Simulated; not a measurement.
# What RPBE and r²SCAN cost for RuPbO3

The system is a crystal of composition RuPbO3. A run at the r²SCAN level (5 atoms, 5×5×5 k mesh) needed 7.0 s, on 2 threads of an Arm Neoverse V1.

Cell: 5 atoms, space group Pm-3m, edges of 4.000 Å, angles of 90°, 12.80 Å³ per atom. Single points with forces and stress, run with an electronic-structure code. Settings: no spin polarisation.

| Method | Basis | k mesh | Gap (eV) | Pressure (GPa) | Wall time | Hardware | Notes |
| --- | --- | --- | --- | --- | --- | --- | --- |
| RPBE | PAW, 420 eV | 5×5×5 | none | 1.8 | 4.0 s | 2 threads, Arm Neoverse V1 | also bands on a path and fields on a grid |
| revPBE | PAW, 420 eV | 5×5×5 | none | 0.6 | 4.0 s | 2 threads, Arm Neoverse V1 | also bands on a path and fields on a grid |
| r²SCAN | PAW, 500 eV | 5×5×5 | none | −7.4 | 7.0 s | 2 threads, Arm Neoverse V1 | also bands on a path |
| r²SCAN | PAW, 500 eV | 10×10×10 | none | −7.5 | 11 s | 1 thread, Intel Xeon at 2.6 GHz (Ice Lake) |  |

No ratio to RPBE is drawn for r²SCAN (5×5×5 mesh) or r²SCAN (10×10×10 mesh), since the runs differ in hardware or settings.

The r²SCAN (5×5×5 mesh) run was launched with `dft run input.yaml --threads 2 --pin off --max-ram 5632MiB --backend cpu --events-out ev --progress --plain --runs-dir out`.

Each time is the wall time of a single run on a shared host, where other jobs can slow it. The program was a development build of December 2026, and later builds may differ in speed. Results belong to these settings; their convergence is not shown here.
